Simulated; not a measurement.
Timings for C5H6FNO2: HF and r²SCAN

C5H6FNO2 (SMILES N#CC1COC(F)OC1) has 15 atoms, and is taken here as neutral and with spin multiplicity 1. A run at the r²SCAN-D4/def2-SVP level (156 basis functions) needed 2.8 s, on 4 threads of an Arm Neoverse V1. Every run below took under ten seconds.

Neighbour distances include: C–F 1.39 Å, C–O 1.36 to 1.43 Å, C–N 1.14 Å, C–C 1.45 to 1.55 Å. Single points, run with an electronic-structure code. Hardware for each run: 4 threads of an Arm Neoverse V1.

Method     Basis                     Energy (hartree)  Wall time  Notes
r²SCAN-D4  def2-SVP (156 functions)  −498.51584        2.8 s      no search from other starts
HF         STO-3G (51 functions)     −489.98509        0.28 s

No ratio is drawn from the two times, since the runs differ in settings.

The r²SCAN-D4/def2-SVP run was launched with:
    dft run input.yaml --threads 4 --pin off --max-ram 7830MiB --events-out events.jsonl --progress --plain --runs-dir runs

Times are wall-clock times, each measured once on a shared host, where other jobs can slow it. The program was a development build of December 2026, and later builds may differ in speed. Unless noted, its times include a search for a lower state from other starts. The results hold for the settings shown, and need not be converged.
